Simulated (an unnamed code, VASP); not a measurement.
# Sn at 2 levels of theory: results, times and hardware

The system is a slab of composition Sn. A run at the r²SCAN level (1 atom, 9×9×1 k mesh) needed 7.9 s in the unnamed code, on 1 thread of an AMD EPYC 9R14 (Zen 4).

Cell: 1 atom, edges of 2.971, 2.971 and 23.800 Å, angles of 90°. Single point, computed with VASP 6.6.1. Settings: plane waves to 400 eV with PAW (Sn_d); an 11×11×1 k mesh; no spin polarisation; PBE with 1 MPI rank on an Intel Xeon. Result: no gap.

Another structure of this composition: 1 atom, edges of 4.065, 4.065 and 15.000 Å, angles of 90°, 90° and 120°. Single point with forces, stress and fields on a grid, computed with the unnamed code. Settings: plane waves to 500 eV with PAW; a 9×9×1 k mesh; no spin polarisation. r²SCAN took 7.9 s on 1 thread of an AMD EPYC 9R14 (Zen 4). Result: no gap.

The r²SCAN run was launched with `dft run input.yaml --threads 1 --pin off --max-ram 3072MiB --backend cpu --events-out ev --progress --plain --runs-dir out`.

Each time is the wall time of a single run on a host shared with other jobs, which makes it rough. The unnamed code was a development build of December 2026, and later builds may differ in speed. The results hold for the settings shown, and need not be converged.
